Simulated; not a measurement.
What PBE and HSE06 cost for CuB6

CuB6 has 7 atoms, and is taken here as neutral and with spin multiplicity 2. A run at the HSE06-D4/def2-TZVPD level (270 basis functions) needed 40 s, on 4 threads of an Intel Xeon Platinum 8259CL (Cascade Lake), building on an earlier run. Every run below took under a minute.

Neighbour distances: Cu–B 1.89 to 2.21 Å, B–B 1.52 to 1.89 Å. Single points, run with an electronic-structure code. Settings: def2-TZVPD (270 functions); unrestricted; no search from other starts. Each run used 4 threads of an Intel Xeon Platinum 8259CL (Cascade Lake).

Method    Energy (hartree)  Wall time  Notes
PBE-D4    −1788.97311       33 s       started from an earlier run
HSE06-D4  −1788.96195       40 s       started from an earlier run
PBE0-D4   −1788.97464       47 s

No ratio to PBE-D4 is drawn for HSE06-D4 or PBE0-D4, because of different settings or a start from an earlier run. ⟨S²⟩ of the unrestricted determinant reaches 1.22, against 0.75 for a pure spin state.

The HSE06-D4 run was launched with:
    dft run in.yaml --threads 4 --pin off --events-out ev --progress --plain --max-ram 4787MiB

Times are wall-clock times, each measured once on a host shared with other jobs, which makes it rough. The times of the program are those of a development build of December 2026. Results belong to these settings; their convergence is not shown here.
